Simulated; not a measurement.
# The cost of calculations on CsPdBr3

The system is a crystal of composition CsPdBr3. A relaxation of cell and atoms at the r²SCAN+rVV10 level (10 atoms, 6×6×2 k mesh) needed 3.5 min, on 4 threads of an AMD EPYC 7R43 (Zen 3). Every run below took under five minutes.

Starting cell: 10 atoms, space group Cmcm, edges of 6.722, 6.722 and 11.338 Å, angles of 90°, 90° and 146.3°, 28.42 Å³ per atom. Relaxation of cell and atoms, computed with an electronic-structure code. Further output: fields on a grid. Settings: plane waves to 500 eV with PAW; a 6×6×2 k mesh; no spin polarisation. r²SCAN+rVV10 took 3.5 min on 4 threads of an AMD EPYC 7R43 (Zen 3). Result: relaxed volume 29.09 Å³/atom, no gap.

Starting cell: 10 atoms, space group Cmcm, edges of 7.321, 7.321 and 10.096 Å, angles of 90°, 90° and 145.9°, 30.33 Å³ per atom. Relaxation of cell and atoms, run with an electronic-structure code. Further output: fields on a grid. Settings: plane waves to 420 eV with PAW; a 6×6×2 k mesh; no spin polarisation. PBEsol took 2.3 min on 4 threads of an AMD EPYC 7R43 (Zen 3). Result: relaxed volume 28.42 Å³/atom, no gap.

The r²SCAN+rVV10 run was launched with `dft run input.yaml --threads 4 --pin off --max-ram 4608MiB --backend cpu --events-out ev --progress --plain --runs-dir out`.

Times are wall-clock times, each measured once on a shared host, where other jobs can slow it. The program was a development build of December 2026, and later builds may differ in speed. The results hold for the settings shown, and need not be converged.
